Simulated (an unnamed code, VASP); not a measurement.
What PBE and HSE06 cost for TiSi3O8

The system is a crystal of composition TiSi3O8. A run at the HSE06 level (12 atoms, 6×2×2 k mesh) finished in 47 s in the unnamed code, on one NVIDIA H100 GPU and 2 threads of an AMD EPYC 7R13 (Zen 3).

Cell: 12 atoms, space group Pmm2, edges of 2.886, 6.262 and 6.870 Å, angles of 90°, 10.35 Å³ per atom. Single points with forces, stress and bands on a path, computed with the unnamed code. Settings: no spin polarisation. Each one ran with one NVIDIA H100 GPU and 2 threads of an AMD EPYC 7R13 (Zen 3).

Method  Basis        k mesh  Gap (eV)  Pressure (GPa)  Largest force (eV/Å)  Wall time
PBE     PAW, 420 eV  8×4×4   3.34      6.4             0.447                 5.8 s
r²SCAN  PAW, 500 eV  8×4×4   3.76      0.0             0.001                 10 s
HSE06   PAW, 420 eV  6×2×2   5.10      −1.0            0.458                 47 s
PBE0    PAW, 420 eV  6×2×2   5.88      −1.1            0.463                 37 s

No ratio to PBE is drawn for r²SCAN, HSE06 or PBE0, since the runs differ in settings.

Starting cell: 12 atoms, space group Pmm2, edges of 2.896, 6.339 and 7.535 Å, angles of 90°, 11.53 Å³ per atom. Relaxations of cell and atoms, run with the unnamed code. Settings: an 8×4×4 k mesh; no spin polarisation. Each one ran with one NVIDIA H100 GPU and 2 threads of an AMD EPYC 7R13 (Zen 3).

Method  Basis        Relaxed volume (Å³/atom)  Gap (eV)  Wall time
PBEsol  PAW, 420 eV  10.58                     2.89      39 s
r²SCAN  PAW, 500 eV  10.35                     3.76      27 s

No ratio is drawn from the two times, since the runs differ in settings.

Cell: 12 atoms, space group Pmm2, edges of 2.886, 6.262 and 6.870 Å, angles of 90°, 10.35 Å³ per atom. Single points with forces and stress, computed with VASP 6.6.1. Settings: no spin polarisation.

Method  Basis                       k mesh  Gap (eV)  Pressure (GPa)  Largest force (eV/Å)  Hardware                                         Notes
PBE     PAW (O, Si, Ti_sv), 520 eV  8×4×4   3.30      6.7             0.465                 1 MPI rank, Intel Xeon 6975P-C (Granite Rapids)  also fields on a grid
r²SCAN  PAW (O, Si, Ti_sv), 660 eV  8×4×4   3.77      0.2             0.177                 1 MPI rank, Intel Xeon
HSE06   PAW (O, Si, Ti_sv), 520 eV  6×2×2   5.07      −0.8            0.351                 4 MPI ranks, AMD EPYC 9R14 (Zen 4)               PRECFOCK = Fast

Each step of the HSE06 (VASP) run was launched with:
    mpirun -np 4 vasp_std > vasp.out

Times are wall-clock times, each measured once on a host shared with other jobs, which makes it rough. Other jobs may have used the GPU too. The unnamed code was a development build of December 2026, and later builds may differ in speed. Gaps are read on the k mesh, which can miss the band edges. The results hold for the settings shown, and need not be converged.
